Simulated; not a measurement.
How long does CCSD(T) take for C3H9Li3?

C3H9Li3 has 15 atoms, and is taken here as neutral and with spin multiplicity 1. A run at the CCSD(T)/def2-TZVP level (189 basis functions) took 55 s, on 4 threads of an Arm Neoverse V1, building on an earlier run. Every run below took under a minute.

Neighbour distances: Li–C 2.05 to 2.08 Å, Li–Li 2.63 Å, C–H 1.12 Å. Single points, computed with an electronic-structure code. Settings: def2-TZVP (189 functions); no search from other starts; started from an earlier run. Hardware for each run: 4 threads of an Arm Neoverse V1.

Method      Energy (hartree)  Correlation energy (hartree)  HOMO–LUMO gap (eV)  Wall time  Notes
PBE-D4      −142.11217        –                             4.12                1.6 s
revPBE-D4   −142.33692        –                             4.08                1.6 s
r²SCAN-D4   −142.26245        –                             4.91                3.1 s
HF          −141.23164        –                             10.51               0.80 s
B3LYP-D4    −142.41035        –                             5.49                2.2 s
BHLYP-D4    −142.27729        –                             7.51                2.0 s
r²SCAN0-D4  −142.25022        –                             6.44                3.4 s
RPA@PBE     −142.42874        −1.23043                      –                   3.7 s      3 frozen orbitals
CCSD(T)     −142.01130        −0.77966                      –                   55 s       3 frozen orbitals

No ratio to PBE-D4 is drawn for the higher levels, because of a start from an earlier run.

The CCSD(T) run was launched with:
    dft run in.yaml --threads 4 --pin off --events-out ev --progress --plain --max-ram 3916MiB

Each time is the wall time of a single run on a host shared with other jobs, which makes it rough. The times of the program are those of a development build of December 2026. Results belong to these settings; their convergence is not shown here.
